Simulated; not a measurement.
# What PBE and CCSD(T) cost for Br2F

Br2F has 3 atoms, and is taken here with a charge of −1 and with spin multiplicity 1. A run at the CCSD(T)/def2-TZVPPD level (154 basis functions) took 7.5 s, on 4 threads of an Intel Xeon 6975P-C (Granite Rapids). Every run below took under ten seconds.

Neighbour distances: Br–Br 2.56 Å, Br–F 1.96 Å. Single points, run with an electronic-structure code. Each one ran with 4 threads of an Intel Xeon 6975P-C (Granite Rapids).

| Method | Basis | Energy (hartree) | Correlation energy (hartree) | HOMO–LUMO gap (eV) | Wall time | Notes |
| --- | --- | --- | --- | --- | --- | --- |
| PBE-D4 | def2-TZVPPD (154 functions) | −5247.42846 | – | – | 0.55 s |  |
| revPBE-D4 | def2-TZVPPD (154 functions) | −5247.81880 | – | – | 0.55 s |  |
| B97M-V | def2-TZVPPD (154 functions) | −5247.31513 | – | – | 1.6 s |  |
| r²SCAN-D4 | def2-TZVPPD (154 functions) | −5248.21186 | – | – | 1.1 s |  |
| HF | STO-3G (41 functions) | −5187.17019 | – | – | 0.10 s |  |
| HSE06-D4 | def2-TZVPPD (154 functions) | −5247.59483 | – | – | 1.1 s |  |
| PBE0-D4 | def2-TZVPPD (154 functions) | −5247.58954 | – | 5.16 | 0.90 s |  |
| ωB97M-V | def2-TZVPPD (154 functions) | −5247.96214 | – | – | 2.3 s |  |
| B2PLYP | def2-TZVPPD (154 functions) | −5247.46179 | – | – | 1.5 s | 19 frozen orbitals |
| MP2 | def2-QZVPPD (262 functions) | −5245.95147 | −1.50478 | – | 4.3 s | 19 frozen orbitals |
| CCSD(T) | def2-TZVPPD (154 functions) | −5245.22429 | −0.88000 | – | 7.5 s | 19 frozen orbitals |

On like hardware and at like settings, ωB97M-V/def2-TZVPPD took about 1.4 times as long as B97M-V/def2-TZVPPD, B2PLYP/def2-TZVPPD about as long and CCSD(T)/def2-TZVPPD about 4.7 times. No ratio to B97M-V/def2-TZVPPD is drawn for PBE0-D4/def2-TZVPPD or MP2/def2-QZVPPD, because of different settings or a very short run.

The CCSD(T)/def2-TZVPPD run was launched with `dft run in.yaml --threads 4 --pin off --events-out ev --progress --plain --max-ram 9574MiB`.

Each time is the wall time of a single run on a shared host, where other jobs can slow it. The times of the program are those of a development build of December 2026. Unless noted, its times include a search for a lower state from other starts. Results belong to these settings; their convergence is not shown here.
